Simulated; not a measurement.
# Timings for CH4B2O: PBE and B3LYP

CH4B2O (SMILES B1CBO1) has 8 atoms, and is taken here as neutral and with spin multiplicity 1. A geometry optimisation at the B3LYP-D4/STO-3G level (24 basis functions) finished in 8.1 s, on 1 thread of an Arm Neoverse V2. Every run below took under a minute.

Neighbour distances at the start: B–O 1.41 to 1.42 Å, B–C 1.51 to 1.57 Å, C–H 1.12 to 1.14 Å, B–H 1.17 to 1.24 Å. Geometry optimisations, run with an electronic-structure code.
- PBE-D4 (def2-SVP, 76 functions): 11 s on 2 threads of an Arm Neoverse V1; energy −165.14499 hartree, dipole 1.15 D
- B3LYP-D4 (STO-3G, 24 functions): 8.1 s on 1 thread of an Arm Neoverse V2; energy −163.37677 hartree, dipole 0.44 D

No cost ratio is given, since the runs differ in hardware and settings.

The B3LYP-D4/STO-3G run was launched with `dft run input.yaml --threads 1 --pin off --max-ram 2048MiB --backend cpu --events-out ev --progress --plain --runs-dir out`.

Times are wall-clock times, each measured once on a shared host, where other jobs can slow it. The program was a development build of December 2026, and later builds may differ in speed. Unless noted, its times include a search for a lower state from other starts. The results hold for the settings shown, and need not be converged.
